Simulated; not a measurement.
# Timings for C5H8N2S: r²SCAN and PBE0

C5H8N2S (SMILES CCc1nc(C)ns1) has 16 atoms, and is taken here as neutral and with spin multiplicity 3, which need not be its ground state. A run at the PBE0/def2-SVPD level (231 basis functions) needed 16 s, on 4 threads of an Arm Neoverse V1. Every run below took under a minute.

Neighbour distances include: N–S 1.66 Å, C–S 1.73 Å, C–N 1.30 to 1.37 Å, C–C 1.49 to 1.52 Å. Single point, computed with an electronic-structure code. Settings: def2-SVPD (231 functions); unrestricted. PBE0 took 16 s on 4 threads of an Arm Neoverse V1. Result: energy −702.08499 hartree.

Another geometry was used too. Neighbour distances include: N–S 1.63 Å, C–S 1.75 Å, C–N 1.29 to 1.35 Å, C–C 1.48 to 1.53 Å. Single point, run with an electronic-structure code. Settings: def2-SVP (156 functions); unrestricted; no search from other starts. r²SCAN-D4 took 6.0 s on 4 threads of an Arm Neoverse V1. Result: energy −702.35495 hartree.

The PBE0/def2-SVPD run was launched with `dft run input.yaml --threads 4 --pin off --max-ram 7830MiB --events-out events.jsonl --progress --plain --runs-dir runs`.

Each time is the wall time of a single run on a shared host, where other jobs can slow it. The program was a development build of December 2026, and later builds may differ in speed. Unless noted, its times include a search for a lower state from other starts. The results hold for the settings shown, and need not be converged.
